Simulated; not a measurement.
# Timings for C3H5FOS: LDA, CCSD(T) and more

C3H5FOS (SMILES CSC1(F)CO1) has 11 atoms, and is taken here as neutral and with spin multiplicity 1. A run at the CCSD(T)/def2-TZVPP level (267 basis functions) finished in 5.2 min, on 4 threads of an Arm Neoverse V2.

Neighbour distances include: C–S 1.77 to 1.80 Å, C–F 1.36 Å, C–O 1.38 to 1.44 Å, C–C 1.45 Å. Single points, run with an electronic-structure code. Hardware for each run: 4 threads of an Arm Neoverse V2.

| Method | Basis | Energy (hartree) | Correlation energy (hartree) | HOMO–LUMO gap (eV) | Dipole (D) | Wall time | Notes |
| --- | --- | --- | --- | --- | --- | --- | --- |
| LDA | def2-TZVPP (267 functions) | −687.05706 | – | 5.15 | – | 1.6 s |  |
| BLYP-D4 | def2-TZVPP (267 functions) | −690.61438 | – | 5.16 | – | 2.6 s |  |
| B97M-V | def2-TZVPP (267 functions) | −690.51720 | – | 5.83 | – | 11 s |  |
| r²SCAN-D4 | def2-TZVPP (267 functions) | −690.50294 | – | 5.80 | 0.71 | 6.0 s | also forces |
| BHLYP-D4 | def2-TZVPP (267 functions) | −690.52685 | – | 9.59 | – | 4.0 s |  |
| HSE06-D4 | def2-TZVPP (267 functions) | −690.20696 | – | 6.72 | – | 4.2 s |  |
| PBE0-D4 | def2-TZVPP (267 functions) | −690.22884 | – | 7.50 | – | 3.8 s |  |
| PBE-QIDH | def2-TZVPP (267 functions) | −690.09277 | – | – | – | 7.5 s | 10 frozen orbitals |
| MP2 | def2-QZVPP (505 functions) | −689.69495 | −1.24711 | – | – | 31 s | 10 frozen orbitals |
| RPA@PBE | def2-TZVPP (267 functions) | −690.17917 | −1.82741 | – | – | 7.5 s | 10 frozen orbitals |
| CCSD(T) | def2-TZVPP (267 functions) | −689.66434 | −1.24083 | – | – | 5.2 min | 10 frozen orbitals |

With matching settings and hardware, PBE-QIDH/def2-TZVPP took about 4.8 times as long as LDA/def2-TZVPP, RPA@PBE/def2-TZVPP about 4.9 times and CCSD(T)/def2-TZVPP about 200 times. No ratio to LDA/def2-TZVPP is drawn for r²SCAN-D4/def2-TZVPP or MP2/def2-QZVPP, since the runs differ in settings.

The CCSD(T)/def2-TZVPP run was launched with `dft run in.yaml --threads 4 --pin off --events-out ev --progress --plain --max-ram 10444MiB`.

Each time is the wall time of a single run on a shared host, where other jobs can slow it. The program was a development build of December 2026, and later builds may differ in speed. Unless noted, its times include a search for a lower state from other starts. The results hold for the settings shown, and need not be converged.
